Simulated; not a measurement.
# BSiH2F3 at 2 levels of theory: results, times and hardware

BSiH2F3 (SMILES F[SiH+][BH-](F)F) has 7 atoms, and is taken here as neutral and with spin multiplicity 1. A run at the r²SCAN-D4/def2-SVP level (84 basis functions) needed 1.2 s, on 1 thread of an Intel Xeon 6975P-C (Granite Rapids). Every run below took under ten seconds.

Neighbour distances include: Si–F 1.62 Å, B–Si 2.02 Å, B–F 1.36 to 1.41 Å, Si–H 1.46 Å. Single points, computed with an electronic-structure code. Each one ran with 1 thread of an Intel Xeon 6975P-C (Granite Rapids).
- r²SCAN-D4 (def2-SVP, 84 functions; no search from other starts): 1.2 s; energy −614.64871 hartree, HOMO–LUMO gap 3.06 eV
- HF (STO-3G, 31 functions): 0.16 s; energy −605.28815 hartree

No ratio is drawn from the two times, since the runs differ in settings.

The r²SCAN-D4/def2-SVP run was launched with `dft run input.yaml --threads 1 --pin off --max-ram 2610MiB --events-out events.jsonl --progress --plain --runs-dir runs`.

Times are wall-clock times, each measured once on a host shared with other jobs, which makes it rough. The program was a development build of December 2026, and later builds may differ in speed. Unless noted, its times include a search for a lower state from other starts. The results hold for the settings shown, and need not be converged.
